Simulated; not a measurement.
# Timings for GaAlHF: PBE, CCSDT(Q) and more

GaAlHF has 4 atoms, and is taken here as neutral and with spin multiplicity 1. A run at the CCSDT(Q)/cc-pVDZ level (64 basis functions) needed 58 s, on 1 thread of an Intel Xeon at 2.5 GHz. Every run below took under five minutes.

Neighbour distances: Ga–Al 2.49 Å, Ga–F 1.77 Å, Ga–H 1.57 Å. Single points, computed with an electronic-structure code. Each run used 1 thread of an Intel Xeon at 2.5 GHz.

| Method | Basis | Energy (hartree) | Correlation energy (hartree) | Wall time | Notes |
| --- | --- | --- | --- | --- | --- |
| PBE | cc-pVDZ (64 functions) | −2267.16066 | – | 21 s | unrestricted |
| r²SCAN | cc-pVDZ (64 functions) | −2267.60011 | – | 61 s | unrestricted |
| HF | cc-pVDZ (64 functions) | −2265.16254 | – | 28 s | unrestricted |
| B3LYP | cc-pVDZ (64 functions) | −2267.75838 | – | 12 s | unrestricted |
| PBE0 | cc-pVDZ (64 functions) | −2267.22326 | – | 17 s | unrestricted |
| ωB97M-V | cc-pVDZ (64 functions) | −2267.54636 | – | 30 s | unrestricted |
| B2PLYP | cc-pVDZ (64 functions) | −2267.07803 | – | 32 s | 20 frozen orbitals; unrestricted |
| MP2 | def2-SVP (69 functions) | −2265.05715 | −0.27831 | 17 s | 20 frozen orbitals; unrestricted |
| RPA@PBE | cc-pVDZ (64 functions) | −2265.60652 | −0.49325 | 34 s | 20 frozen orbitals; unrestricted |
| MRCISD+Q(8,8) | cc-pVDZ (64 functions) | −2265.48202 | – | 2.7 min | frozen core |
| CCSD(T) | cc-pVDZ (64 functions) | −2265.48158 | −0.31904 | 61 s | 20 frozen orbitals; unrestricted |
| CCSDT(Q) | cc-pVDZ (64 functions) | −2265.48358 | −0.32796 | 58 s | 20 frozen orbitals |

At the same numerical settings on the same kind of machine, CCSDT(Q)/cc-pVDZ took about 0.36 times as long as MRCISD+Q(8,8)/cc-pVDZ. A ratio under one can come from fewer iterations or a quieter host. No ratio to MRCISD+Q(8,8)/cc-pVDZ is drawn for CCSD(T)/cc-pVDZ, since the runs differ in settings. ⟨S²⟩ of the unrestricted determinant reaches 0.64, against 0.00 for a pure spin state. The T1 diagnostic reaches 0.094, so coupled cluster is less dependable here than usual. A busy host probably lengthened the run of HF/cc-pVDZ.

The CCSDT(Q)/cc-pVDZ run was launched with `dft run in.yaml --threads 1 --pin off --events-out ev --progress --plain --max-ram 2393MiB`.

Times are wall-clock times, each measured once on a host shared with other jobs, which makes it rough. The times of the program are those of a development build of December 2026. Unless noted, its times include a search for a lower state from other starts. The results hold for the settings shown, and need not be converged.
